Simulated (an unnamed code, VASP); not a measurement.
# The cost of calculations on SrPd2O3

The system is a crystal of composition SrPd2O3. A relaxation of cell and atoms at the r²SCAN+rVV10 level (6 atoms, 12×12×4 k mesh) finished in 3.2 min in the unnamed code, on 2 threads of an Arm Neoverse V2.

Starting cell: 6 atoms, space group P3m1, edges of 3.623, 3.623 and 7.924 Å, angles of 90°, 90° and 120°, 15.01 Å³ per atom. Relaxation of cell and atoms, computed with the unnamed code. Further output: fields on a grid. Settings: plane waves to 500 eV with PAW; a 12×12×4 k mesh; no spin polarisation. r²SCAN+rVV10 took 3.2 min on 2 threads of an Arm Neoverse V2. Result: relaxed volume 15.14 Å³/atom, no gap.

The cell is the same as at the start above. Single point with forces and stress, computed with VASP 6.6.1. Settings: plane waves to 600 eV with PAW (O, Pd, Sr_sv); a 6×6×4 k mesh; no spin polarisation; PBEsol. Result: no gap, pressure 0.3 GPa, largest force 0.048 eV/Å.

The r²SCAN+rVV10 run was launched with `dft run input.yaml --threads 2 --pin off --max-ram 2211MiB --backend cpu --events-out ev --progress --plain --runs-dir out`.

Each time is the wall time of a single run on a host shared with other jobs, which makes it rough. The unnamed code was a development build of December 2026, and later builds may differ in speed. The results hold for the settings shown, and need not be converged.
